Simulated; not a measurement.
# C2H8BMgS at 3 levels of theory: results, times and hardware

C2H8BMgS (SMILES CB(C)[SH+][MgH]) has 13 atoms, and is taken here with a charge of +1 and with spin multiplicity 1. A run at the CCSD(T)/def2-SVP level (118 basis functions) took 15 s, on 2 threads of an Arm Neoverse V2.

Neighbour distances include: Mg–S 2.50 Å, B–S 1.89 Å, B–C 1.55 Å, S–H 1.35 Å. Single points, computed with an electronic-structure code. Each one ran with 2 threads of an Arm Neoverse V2.
- PBE0 (def2-SVPD, 172 functions; also forces): 5.4 s; energy −703.30315 hartree, HOMO–LUMO gap 6.39 eV
- MP2 (def2-TZVPP, 279 functions; 9 frozen orbitals): 7.2 s; energy −702.91778 hartree, correlation energy −0.82509 hartree
- CCSD(T) (def2-SVP, 118 functions; 9 frozen orbitals): 15 s; energy −702.39562 hartree, correlation energy −0.62289 hartree

No ratio to PBE0/def2-SVPD is drawn for MP2/def2-TZVPP or CCSD(T)/def2-SVP, since the runs differ in settings.

The CCSD(T)/def2-SVP run was launched with `dft run input.yaml --threads 2 --pin off --max-ram 4350MiB --events-out events.jsonl --progress --plain --runs-dir runs`.

Times are wall-clock times, each measured once on a shared host, where other jobs can slow it. The times of the program are those of a development build of December 2026. Unless noted, its times include a search for a lower state from other starts. The results hold for the settings shown, and need not be converged.
